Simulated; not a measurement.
# How long does HSE06 take for Ce3ZrO8?

The system is a crystal of composition Ce3ZrO8. A run at the HSE06 level (12 atoms, 4×4×4 k mesh) finished in 14 min, on 4 threads of an Intel Xeon at 2.7 GHz.

Cell: 12 atoms, space group Cmmm, edges of 3.779, 6.521 and 6.521 Å, angles of 109.7°, 90° and 90°, 12.61 Å³ per atom. Single points with forces, stress and bands on a path, computed with an electronic-structure code. Settings: plane waves to 420 eV with PAW; no spin polarisation. Hardware for each run: 4 threads of an Intel Xeon at 2.7 GHz.
- PBEsol+U (8×6×6 mesh; U = 6 eV on Ce; also fields on a grid): 58 s; gap 2.26 eV, pressure 0.0 GPa, largest force 0.001 eV/Å
- HSE06 (4×4×4 mesh): 14 min; gap 3.40 eV, pressure −1.5 GPa, largest force 0.173 eV/Å

No ratio is drawn from the two times, since the runs differ in settings.

The HSE06 run was launched with `dft run input.yaml --threads 4 --pin off --max-ram 10240MiB --backend cpu --events-out ev --progress --plain --runs-dir out`.

Times are wall-clock times, each measured once on a shared host, where other jobs can slow it. The program was a development build of December 2026, and later builds may differ in speed. Gaps are read on the k mesh, which can miss the band edges. Some runs may not have reached the lowest state. The results hold for the settings shown, and need not be converged.
